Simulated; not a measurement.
# AlGeHBrF at 2 levels of theory: results, times and hardware

AlGeHBrF has 5 atoms, and is taken here with a charge of +1 and with spin multiplicity 2. A run at the r²SCAN-D4/def2-SVP level (101 basis functions) finished in 2.3 s, on 2 threads of an Intel Xeon Platinum 8375C (Ice Lake). Every run below took under ten seconds.

Neighbour distances: Ge–Br 2.61 Å, Al–Br 2.44 Å, Ge–F 1.75 Å, Al–H 1.56 Å. Single points, run with an electronic-structure code. Settings: unrestricted. Each one ran with 2 threads of an Intel Xeon Platinum 8375C (Ice Lake).

| Method | Basis | Energy (hartree) | Wall time | Notes |
| --- | --- | --- | --- | --- |
| r²SCAN-D4 | def2-SVP (101 functions) | −4992.99174 | 2.3 s | no search from other starts |
| HF | STO-3G (51 functions) | −4933.92884 | 1.7 s |  |

No cost ratio is given, since the runs differ in settings.

The r²SCAN-D4/def2-SVP run was launched with `dft run input.yaml --threads 2 --pin off --max-ram 4350MiB --events-out events.jsonl --progress --plain --runs-dir runs`.

Times are wall-clock times, each measured once on a host shared with other jobs, which makes it rough. The times of the program are those of a development build of December 2026. Unless noted, its times include a search for a lower state from other starts. Results belong to these settings; their convergence is not shown here.
